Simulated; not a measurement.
# What HF and r²SCAN cost for C4H4F2O

C4H4F2O (SMILES FC1=COC(F)C1) has 11 atoms, and is taken here as neutral and with spin multiplicity 1. A run at the r²SCAN-D4/def2-SVP level (118 basis functions) took 2.2 s, on 2 threads of an Arm Neoverse V1. Every run below took under ten seconds.

Neighbour distances: C–F 1.34 to 1.38 Å, C–O 1.38 to 1.39 Å, C–C 1.33 to 1.54 Å, C–H 1.07 to 1.10 Å. Single points, computed with an electronic-structure code. Each run used 2 threads of an Arm Neoverse V1.

| Method | Basis | Energy (hartree) | Wall time | Notes |
| --- | --- | --- | --- | --- |
| r²SCAN-D4 | def2-SVP (118 functions) | −429.16160 | 2.2 s | no search from other starts |
| HF | STO-3G (39 functions) | −421.84620 | 0.22 s |  |

No ratio is drawn from the two times, since the runs differ in settings.

The r²SCAN-D4/def2-SVP run was launched with `dft run input.yaml --threads 2 --pin off --max-ram 4350MiB --events-out events.jsonl --progress --plain --runs-dir runs`.

Each time is the wall time of a single run on a shared host, where other jobs can slow it. The times of the program are those of a development build of December 2026. Unless noted, its times include a search for a lower state from other starts. Results belong to these settings; their convergence is not shown here.
